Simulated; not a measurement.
# Al2AsN at 3 levels of theory: results, times and hardware

The system is a crystal of composition Al2AsN. A run at the HSE06 level (4 atoms, 6×6×2 k mesh) needed 15 s, on 4 threads of an Arm Neoverse V1. Every run below took under a minute.

Cell: 4 atoms, space group P3m1, edges of 3.536, 3.536 and 5.889 Å, angles of 90°, 90° and 120°, 15.94 Å³ per atom. Single points with forces and stress, run with an electronic-structure code. Settings: no spin polarisation.
- PBE (plane waves to 420 eV with PAW; 12×12×4 mesh; also bands on a path): 4.3 s on 2 threads of an Arm Neoverse V2; no gap, pressure 2.8 GPa, largest force 0.219 eV/Å
- r²SCAN (plane waves to 500 eV with PAW; 6×6×4 mesh): 2.7 s on 4 threads of an Arm Neoverse V1; no gap, pressure 0.0 GPa, largest force 0.088 eV/Å
- HSE06 (plane waves to 420 eV with PAW; 6×6×2 mesh): 15 s on 4 threads of an Arm Neoverse V1; no gap, pressure −0.1 GPa, largest force 0.116 eV/Å

No ratio to PBE is drawn for r²SCAN or HSE06, since the runs differ in hardware and settings.

The HSE06 run was launched with `dft run input.yaml --threads 4 --pin off --max-ram 3686MiB --backend cpu --events-out ev --progress --plain --runs-dir out`.

Each time is the wall time of a single run on a host shared with other jobs, which makes it rough. The program was a development build of December 2026, and later builds may differ in speed. The 6×6×2 mesh is coarse, and a denser one would cost more. The results hold for the settings shown, and need not be converged.
